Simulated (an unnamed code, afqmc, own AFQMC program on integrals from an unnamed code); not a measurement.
# Timings for CHGe: PBE, CCSD(T) and more

CHGe has 3 atoms, and is taken here as neutral and with spin multiplicity 6, which need not be its ground state. A run at the CCSD(T)/def2-QZVPP level (176 basis functions) took 4.8 s in the unnamed code, on one NVIDIA H100 GPU and 1 thread of an AMD EPYC 7R13 (Zen 3).

Neighbour distances: Ge–C 1.99 Å, C–H 1.10 Å. Single points, computed with the unnamed code. Settings: unrestricted.

| Method | Basis | Energy (hartree) | Correlation energy (hartree) | Wall time | Hardware | Notes |
| --- | --- | --- | --- | --- | --- | --- |
| PBE | cc-pVDZ (46 functions) | −2114.99501 | – | 0.99 s | 1 thread, Arm Neoverse V2 |  |
| r²SCAN | cc-pVDZ (46 functions) | −2115.34370 | – | 2.3 s | 1 thread, Arm Neoverse V2 |  |
| HF | cc-pVDZ (46 functions) | −2113.57771 | – | 0.45 s | 1 thread, Arm Neoverse V2 |  |
| B3LYP | cc-pVDZ (46 functions) | −2115.40537 | – | 1.4 s | 1 thread, Arm Neoverse V2 |  |
| PBE0 | cc-pVDZ (46 functions) | −2115.06149 | – | 1.4 s | 1 thread, Arm Neoverse V2 |  |
| ωB97M-V | cc-pVDZ (46 functions) | −2115.23026 | – | 6.0 s | 1 thread, Arm Neoverse V2 |  |
| B2PLYP | cc-pVDZ (46 functions) | −2114.90615 | – | 1.4 s | 1 thread, Arm Neoverse V2 | 15 frozen orbitals |
| RPA@PBE | cc-pVDZ (46 functions) | −2113.79789 | −0.24419 | 1.3 s | 1 thread, Arm Neoverse V2 | 15 frozen orbitals |
| CCSD(T) | cc-pVDZ (46 functions) | −2113.72331 | −0.14560 | 0.84 s | 1 thread, Arm Neoverse V2 | 15 frozen orbitals |
| CCSD(T) | def2-QZVPP (176 functions) | −2113.85043 | −0.18685 | 4.8 s | 1 × NVIDIA H100 + 1 thread, AMD EPYC 7R13 (Zen 3) | 15 frozen orbitals |
| CCSDT(Q) | cc-pVDZ (46 functions) | −2113.72436 | −0.14664 | 6.5 s | 1 thread, Arm Neoverse V2 | 15 frozen orbitals |

No ratio to PBE/cc-pVDZ is drawn for the higher levels, because of different hardware or settings or searches for a lower state. CCSDT(Q)/cc-pVDZ lies 1.05 millihartree below CCSD(T)/cc-pVDZ.

The geometry is the same as above. Single point, computed with afqmc (an in-house AFQMC program). Settings: cc-pVDZ (46 functions); unrestricted; 9 correlated electrons; integrals made beforehand. AFQMC/CISD (phaseless, with the CISD trial state; statistical error 0.26 millihartree) result: energy −2113.72479 hartree.

The CCSD(T)/def2-QZVPP run was launched with `dft run in.yaml --threads 1 --pin off --events-out ev --progress --plain --max-ram 16896MiB --backend cuda --devices 0, --max-vram 18GiB`.

Times are wall-clock times, each measured once on a shared host, where other jobs can slow it. Other jobs may have used the GPU too. The times of the unnamed code are those of a development build of December 2026. Unless noted, its times include a search for a lower state from other starts. Results belong to these settings; their convergence is not shown here.
